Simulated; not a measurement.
The cost of calculations on CH6BBrOSi

CH6BBrOSi has 11 atoms, and is taken here as neutral and with spin multiplicity 3, which need not be its ground state. A run at the PBE0-D3(BJ)/ANO-RCC-VTZP level (251 basis functions) took 17 s, on 4 threads of an Arm Neoverse V2. Every run below took under a minute.

Neighbour distances include: C–Br 2.23 Å, B–Br 2.19 Å, Si–O 1.68 Å, C–O 1.32 Å. Single point with forces, computed with an electronic-structure code. Settings: ANO-RCC-VTZP (251 functions); unrestricted; no search from other starts; scalar-relativistic. PBE0-D3(BJ) took 17 s on 4 threads of an Arm Neoverse V2. Result: energy −3037.60349 hartree, dipole 2.53 D.

Another geometry was used too. Neighbour distances include: C–Br 2.25 Å, B–Br 2.24 Å, Si–O 1.66 Å, C–O 1.25 Å. The geometry need not be a minimum. Single point with forces, run with an electronic-structure code. Settings: aug-cc-pVDZ (186 functions); unrestricted. PBEsol took 10 s on 4 threads of an Arm Neoverse V2. Result: energy −3001.68551 hartree, dipole 2.71 D.

The PBE0-D3(BJ)/ANO-RCC-VTZP run was launched with:
    dft run in.yaml --threads 4 --pin off --events-out ev --progress --plain --max-ram 10444MiB

Each time is the wall time of a single run on a host shared with other jobs, which makes it rough. The program was a development build of December 2026, and later builds may differ in speed. Unless noted, its times include a search for a lower state from other starts. The results hold for the settings shown, and need not be converged.
